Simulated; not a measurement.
# How long does HSE06 take for NaAlTe2?

The system is a crystal of composition NaAlTe2. A run at the HSE06 level (4 atoms, 4×4×4 k mesh) took 22 s, on 2 threads of an AMD EPYC 9R45 (Zen 5). Every run below took under a minute.

Cell: 4 atoms, space group P4/mmm, edges of 4.212, 4.212 and 5.918 Å, angles of 90°, 26.25 Å³ per atom. Single points with forces and stress, computed with an electronic-structure code. Settings: no spin polarisation.
- PBE (plane waves to 420 eV with PAW; 6×6×4 mesh; also bands on a path): 1.8 s on 2 threads of an AMD EPYC 9R45 (Zen 5); no gap, pressure 0.7 GPa
- r²SCAN (plane waves to 500 eV with PAW; 4×4×4 mesh): 2.5 s on 4 threads of an Arm Neoverse V1; no gap, pressure 0.1 GPa
- HSE06 (plane waves to 420 eV with PAW; 4×4×4 mesh; also fields on a grid): 22 s on 2 threads of an AMD EPYC 9R45 (Zen 5); no gap, pressure −0.6 GPa

No ratio to PBE is drawn for r²SCAN or HSE06, since the runs differ in hardware or settings.

Starting cell: 4 atoms, space group P4/mmm, edges of 4.236, 4.236 and 5.962 Å, angles of 90°, 26.74 Å³ per atom. Relaxation of cell and atoms, computed with an electronic-structure code. Settings: plane waves to 500 eV with PAW; a 6×6×4 k mesh; no spin polarisation. r²SCAN took 7.3 s on 2 threads of an AMD EPYC 9R45 (Zen 5). Result: relaxed volume 26.25 Å³/atom, no gap.

The HSE06 run was launched with `dft run input.yaml --threads 2 --pin off --max-ram 2211MiB --backend cpu --events-out ev --progress --plain --runs-dir out`.

Times are wall-clock times, each measured once on a shared host, where other jobs can slow it. The times of the program are those of a development build of December 2026. Results belong to these settings; their convergence is not shown here.
